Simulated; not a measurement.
# What r²SCAN and CCSD(T) cost for CH5AgGeO

CH5AgGeO (SMILES [CH3][GeH]([OH])[Ag]) has 9 atoms, and is taken here as neutral and with spin multiplicity 1. A run at the CCSD(T)/def2-SVP level (116 basis functions) finished in 37 s, on 2 threads of an Intel Xeon at 2.7 GHz. Every run below took under a minute.

Neighbour distances include: Ag–Ge 2.48 Å, Ge–O 1.81 Å, Ge–C 1.97 Å, Ge–H 1.55 Å. Single points, computed with an electronic-structure code. Settings: core potential. Each one ran with 2 threads of an Intel Xeon at 2.7 GHz.
- PBE0 (def2-TZVPD, 216 functions; also forces): 9.6 s; energy −2340.02679 hartree, HOMO–LUMO gap 4.23 eV, dipole 3.40 D
- MP2 (def2-TZVPP, 236 functions; 11 frozen orbitals): 8.4 s; energy −2338.57417 hartree, correlation energy −1.36853 hartree
- CCSD(T) (def2-SVP, 116 functions; 11 frozen orbitals): 37 s; energy −2337.71079 hartree, correlation energy −0.94825 hartree

No ratio to PBE0/def2-TZVPD is drawn for MP2/def2-TZVPP or CCSD(T)/def2-SVP, since the runs differ in settings.

Another geometry was used too. Neighbour distances include: Ag–Ge 2.48 Å, Ge–O 1.79 Å, Ge–C 2.01 Å, Ge–H 1.53 Å. Single point, run with an electronic-structure code. Settings: def2-SVP (116 functions); no search from other starts; core potential. r²SCAN-D4 took 2.9 s on 2 threads of an Intel Xeon at 2.7 GHz. Result: energy −2339.96187 hartree.

The CCSD(T)/def2-SVP run was launched with `dft run input.yaml --threads 2 --pin off --max-ram 4350MiB --events-out events.jsonl --progress --plain --runs-dir runs`.

Each time is the wall time of a single run on a shared host, where other jobs can slow it. The times of the program are those of a development build of December 2026. Unless noted, its times include a search for a lower state from other starts. The results hold for the settings shown, and need not be converged.
